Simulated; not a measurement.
# The cost of calculations on NaSi11O23

The system is a supercell of composition NaSi11O23 with a charge of −1 per cell. A run at the HSE06 level (35 atoms, 1×1×1 shifted k mesh) finished in 22 s, on 8 threads of an Arm Neoverse V2, building on an earlier run. Every run below took under a minute.

Cell: 35 atoms, edges of 7.454, 7.454 and 10.042 Å, angles of 70.3°, 70.3° and 71.4°, 13.75 Å³ per atom. Single points with forces, run with an electronic-structure code. Settings: a 1×1×1 shifted k mesh; no spin polarisation. Each one ran with 8 threads of an Arm Neoverse V2.
- PBE (plane waves to 550 eV with PAW (an earlier set)): 3.4 s; gap 4.26 eV, largest force 0.033 eV/Å
- r²SCAN (plane waves to 500 eV with PAW (an earlier set)): 5.0 s; gap 4.83 eV, largest force 0.590 eV/Å
- HSE06 (plane waves to 420 eV with PAW (an earlier set); started from an earlier run; also populations and analysis of states): 22 s; gap 5.95 eV, largest force 0.785 eV/Å

No ratio to PBE is drawn for r²SCAN or HSE06, since the runs differ in settings.

The HSE06 run was launched with `dft run input.yaml --threads 8 --pin off --max-ram 18841MiB --backend cpu --events-out ev --progress --plain --runs-dir out`.

Times are wall-clock times, each measured once on a host shared with other jobs, which makes it rough. The times of the program are those of a development build of December 2026. Gaps lie between the cell's highest filled and lowest empty level on the k mesh. The 1×1×1 mesh is coarse, and a denser one would cost more. The results hold for the settings shown, and need not be converged.
